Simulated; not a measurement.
# MgTi: results and run times by method

The system is a crystal of composition MgTi. A relaxation of cell and atoms at the r²SCAN level (8 atoms, 12×8×4 k mesh) needed 6.8 min, on 1 thread of an Arm Neoverse V2. Every run below took under ten minutes.

Starting cell: 8 atoms, space group Pmmn, edges of 2.959, 4.893 and 10.798 Å, angles of 90°, 19.54 Å³ per atom. Relaxations of cell and atoms, computed with an electronic-structure code. Settings: a 12×8×4 k mesh; no spin polarisation.
- PBE (plane waves to 420 eV with PAW): 2.0 min on 1 thread of an Intel Xeon 6975P-C (Granite Rapids); relaxed volume 19.64 Å³/atom, no gap
- r²SCAN (plane waves to 500 eV with PAW): 6.8 min on 1 thread of an Arm Neoverse V2; relaxed volume 19.45 Å³/atom, no gap

No ratio is drawn from the two times, since the runs differ in hardware and settings.

The r²SCAN run was launched with `dft run input.yaml --threads 1 --pin off --max-ram 3072MiB --backend cpu --events-out ev --progress --plain --runs-dir out`.

Times are wall-clock times, each measured once on a shared host, where other jobs can slow it. The program was a development build of December 2026, and later builds may differ in speed. Results belong to these settings; their convergence is not shown here.
